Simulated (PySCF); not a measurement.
# What LDA and B97-2 cost for C4H3NO3

C4H3NO3 (SMILES O=[N+]([O-])c1ccco1) has 11 atoms, and is taken here as neutral and with spin multiplicity 1. An NMR calculation at the B97-2/pcSseg-1 level (151 basis functions) finished in 17 s in PySCF, on 1 thread of an Intel Xeon Platinum 8488C (Sapphire Rapids). Every run below took under a minute.

Neighbour distances include: N–O 1.21 Å, C–O 1.34 Å, C–N 1.43 Å, C–C 1.37 to 1.42 Å. NMR calculations, run with PySCF 2.14.0 (with in-house routines). Settings: pcSseg-1 (151 functions); density fitting. Hardware for each run: 1 thread of an Intel Xeon Platinum 8488C (Sapphire Rapids).

| Method | Mean C shielding (ppm) | Mean H shielding (ppm) | HOMO–LUMO gap (eV) | Wall time |
| --- | --- | --- | --- | --- |
| LDA | 42.0 | 23.74 | 3.45 | 18 s |
| KT2 | 57.3 | 24.20 | 3.48 | 26 s |
| B97-2 | 51.0 | 24.25 | 5.03 | 17 s |
| LC-ωPBE | 48.9 | 24.07 | 10.10 | 29 s |
| ωB97X-D | 48.0 | 24.18 | 8.85 | 21 s |

On like hardware and at like settings, ωB97X-D took about 1.2 times as long as LDA.

Each time is the wall time of a single run on a shared host, where other jobs can slow it. Results belong to these settings; their convergence is not shown here.
